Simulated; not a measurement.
# Timings for C3H4S: r²SCAN, LC-ωPBE and more

C3H4S (SMILES C=CC=S) has 8 atoms, and is taken here as neutral and with spin multiplicity 3, which need not be its ground state. A run at the LC-ωPBE/cc-pVDZ level (80 basis functions) needed 2.6 s, on 2 threads of an Arm Neoverse V1.

Neighbour distances: C–S 1.70 Å, C–C 1.36 to 1.39 Å, C–H 1.07 to 1.08 Å. Single points, run with an electronic-structure code. Settings: unrestricted. Hardware for each run: 2 threads of an Intel Xeon at 2.5 GHz (Skylake/Cascade Lake).
- r²SCAN-D4 (def2-SVP, 80 functions; no search from other starts): 3.6 s; energy −514.50895 hartree
- HF (STO-3G, 28 functions): 0.74 s; energy −507.63623 hartree

No ratio is drawn from the two times, since the runs differ in settings. ⟨S²⟩ of the unrestricted determinant reaches 2.28, against 2.00 for a pure spin state.

Another geometry was used too. Neighbour distances: C–S 1.62 Å, C–C 1.34 to 1.44 Å, C–H 1.08 to 1.09 Å. Single point, run with an electronic-structure code. Settings: cc-pVDZ (80 functions); restricted open-shell; density fitting. LC-ωPBE took 2.6 s on 2 threads of an Arm Neoverse V1. Result: energy −514.60451 hartree.

The LC-ωPBE/cc-pVDZ run was launched with `dft run in.yaml --threads 2 --pin off --events-out ev --progress --plain --max-ram 4352MiB`.

Times are wall-clock times, each measured once on a host shared with other jobs, which makes it rough. The times of the program are those of a development build of December 2026. Unless noted, its times include a search for a lower state from other starts. The results hold for the settings shown, and need not be converged.
